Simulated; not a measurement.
# The cost of calculations on CH6ClNSi3

CH6ClNSi3 (SMILES N#C[SiH]([SiH3])[SiH2]Cl) has 12 atoms, and is taken here as neutral and with spin multiplicity 1. A run at the CCSD(T)/def2-SVP level (130 basis functions) took 13 s, on 2 threads of an Intel Xeon Platinum 8375C (Ice Lake). Every run below took under a minute.

Neighbour distances include: Si–Cl 2.09 Å, Si–Si 2.36 Å, Si–C 1.87 Å, C–N 1.16 Å. Single points, run with an electronic-structure code. Each run used 2 threads of an Intel Xeon Platinum 8375C (Ice Lake).

| Method | Basis | Energy (hartree) | Correlation energy (hartree) | Wall time | Notes |
| --- | --- | --- | --- | --- | --- |
| MP2 | def2-TZVPP (314 functions) | −1423.12930 | −0.88830 | 13 s | 22 frozen orbitals |
| CCSD(T) | def2-SVP (130 functions) | −1422.45989 | −0.79710 | 13 s | 22 frozen orbitals |

No cost ratio is given, since the runs differ in settings.

Another geometry was used too. Neighbour distances include: Si–Cl 2.03 Å, Si–Si 2.33 Å, Si–C 1.87 Å, C–N 1.15 Å. Single point, computed with an electronic-structure code. Settings: def2-SVP (130 functions); no search from other starts. r²SCAN-D4 took 2.2 s on 2 threads of an Intel Xeon Platinum 8375C (Ice Lake). Result: energy −1424.51865 hartree, HOMO–LUMO gap 5.75 eV.

The CCSD(T)/def2-SVP run was launched with `dft run input.yaml --threads 2 --pin off --max-ram 5220MiB --events-out events.jsonl --progress --plain --runs-dir runs`.

Each time is the wall time of a single run on a host shared with other jobs, which makes it rough. The program was a development build of December 2026, and later builds may differ in speed. Unless noted, its times include a search for a lower state from other starts. The results hold for the settings shown, and need not be converged.
